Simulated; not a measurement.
# What HF and r²SCAN cost for CH2FIn2

CH2FIn2 has 6 atoms, and is taken here as neutral and with spin multiplicity 2. A run at the r²SCAN-D4/def2-SVP level (90 basis functions) finished in 3.6 s, on 2 threads of an Arm Neoverse V2.

Neighbour distances: In–F 2.39 Å, In–C 2.48 Å, C–H 1.11 Å. Single points, run with an electronic-structure code. Settings: unrestricted. Each run used 2 threads of an Arm Neoverse V2.

| Method | Basis | Energy (hartree) | Wall time | Notes |
| --- | --- | --- | --- | --- |
| r²SCAN-D4 | def2-SVP (90 functions) | −519.40393 | 3.6 s | no search from other starts; core potential |
| HF | STO-3G (66 functions) | −11502.24710 | 8.7 s |  |

No cost ratio is given, since the runs differ in settings.

The r²SCAN-D4/def2-SVP run was launched with `dft run input.yaml --threads 2 --pin off --max-ram 4350MiB --events-out events.jsonl --progress --plain --runs-dir runs`.

Each time is the wall time of a single run on a shared host, where other jobs can slow it. The program was a development build of December 2026, and later builds may differ in speed. Unless noted, its times include a search for a lower state from other starts. Results belong to these settings; their convergence is not shown here.
